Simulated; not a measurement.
The cost of calculations on C4H5N3OS

C4H5N3OS (SMILES O=CCSc1nc[nH]n1) has 14 atoms, and is taken here as neutral and with spin multiplicity 1. A run at the CCSD(T)/def2-SVP level (155 basis functions) needed 55 s, on 4 threads of an Arm Neoverse V1. Every run below took under a minute.

Neighbour distances include: C–S 1.75 to 1.81 Å, C–O 1.20 Å, N–N 1.34 Å, C–N 1.32 to 1.36 Å. Single points, run with an electronic-structure code. Each run used 4 threads of an Arm Neoverse V1.

Method   Basis                       Energy (hartree)  Correlation energy (hartree)  Wall time  Notes
MP2      def2-TZVPP (360 functions)  −791.88455        −1.63410                      13 s       13 frozen orbitals
CCSD(T)  def2-SVP (155 functions)    −791.07009        −1.41576                      55 s       13 frozen orbitals

No ratio is drawn from the two times, since the runs differ in settings.

Another geometry was used too. Neighbour distances include: C–S 1.73 to 1.82 Å, C–O 1.20 Å, N–N 1.34 Å, C–N 1.31 to 1.36 Å. Single point, computed with an electronic-structure code. Settings: def2-SVP (155 functions); no search from other starts. r²SCAN-D4 took 2.4 s on 4 threads of an Arm Neoverse V1. Result: energy −792.41181 hartree.

The CCSD(T)/def2-SVP run was launched with:
    dft run input.yaml --threads 4 --pin off --max-ram 7830MiB --events-out events.jsonl --progress --plain --runs-dir runs

Times are wall-clock times, each measured once on a host shared with other jobs, which makes it rough. The program was a development build of December 2026, and later builds may differ in speed. Unless noted, its times include a search for a lower state from other starts. The results hold for the settings shown, and need not be converged.
